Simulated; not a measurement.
The cost of calculations on Ti2N4H12O4

Ti2N4H12O4 has 22 atoms, and is taken here as neutral and with spin multiplicity 1. A run at the CCSD(T)/def2-TZVP level (392 basis functions) took 47 s, on one NVIDIA H100 GPU and 4 threads of an AMD EPYC 7R13 (Zen 3).

Neighbour distances include: Ti–Ti 3.11 Å, Ti–O 1.79 to 2.02 Å, Ti–N 1.85 to 2.27 Å, Ti–H 2.13 Å. The geometry comes from a search for a transition state. Single points, run with an electronic-structure code. Each run used one NVIDIA H100 GPU and 4 threads of an AMD EPYC 7R13 (Zen 3).

Method     Basis                      Energy (hartree)  Dipole (D)  Wall time  Notes
LDA        def2-TZVPP                 −2218.69635       2.71        2.7 s      also forces
PBE-D4     def2-TZVPP                 −2225.70491       2.65        2.6 s      also forces
B97M-V     def2-TZVPP                 −2226.12998       2.68        4.1 s      also forces
r²SCAN-D4  def2-TZVPP                 −2226.39015       2.75        3.1 s      also forces
B3LYP-D4   def2-TZVPP                 −2226.75360       2.80        3.7 s      also forces
PBE0-D4    def2-TZVPP                 −2225.70513       2.81        4.0 s      also forces
ωB97M-V    def2-TZVPP                 −2226.36723       2.76        7.3 s      also forces
PBE-QIDH   def2-TZVPP                 −2225.39397       –           4.2 s
MP2        def2-TZVPP                 −2224.35639       –           3.0 s
CCSD(T)    def2-TZVP (392 functions)  −2224.35397       –           47 s

No ratio to PBE-D4/def2-TZVPP is drawn for the higher levels, because of different settings or a GPU on a shared host.

Each time is the wall time of a single run on a shared host, where other jobs can slow it. Other jobs may have used the GPU too. The times of the program are those of a development build of December 2026. Unless noted, its times include a search for a lower state from other starts. Results belong to these settings; their convergence is not shown here.
